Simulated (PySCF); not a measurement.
# C4H4BClO2S: results and run times by method

C4H4BClO2S (SMILES OB(O)c1ccc(Cl)s1) has 13 atoms, and is taken here as neutral and with spin multiplicity 1. An NMR calculation at the PBE0/pcSseg-1 level (187 basis functions) needed 21 s in PySCF, on 1 thread of an Arm Neoverse V2.

Neighbour distances include: C–Cl 1.71 Å, C–S 1.73 to 1.74 Å, B–O 1.35 to 1.36 Å, C–C 1.36 to 1.41 Å. NMR calculation, run with PySCF 2.14.0 (with in-house routines). Settings: pcSseg-1 (187 functions); density fitting. PBE0 took 21 s on 1 thread of an Arm Neoverse V2. Result: mean C shielding 44.2 ppm, mean H shielding 26.33 ppm, HOMO–LUMO gap 5.63 eV.

Another geometry was used too. Neighbour distances include: C–Cl 1.71 Å, C–S 1.72 to 1.73 Å, B–O 1.37 Å, C–C 1.37 to 1.42 Å. Single point, computed with PySCF 2.14.0 (with in-house routines). Settings: ma-def2-SVP (190 functions); density fitting. ωB97X-D3(BJ) took 8.5 s on 1 thread of an Intel Xeon 6975P-C (Granite Rapids). Result: energy −1188.27300 hartree, HOMO–LUMO gap 9.61 eV, dipole 3.99 D.

Each time is the wall time of a single run on a host shared with other jobs, which makes it rough. Results belong to these settings; their convergence is not shown here.
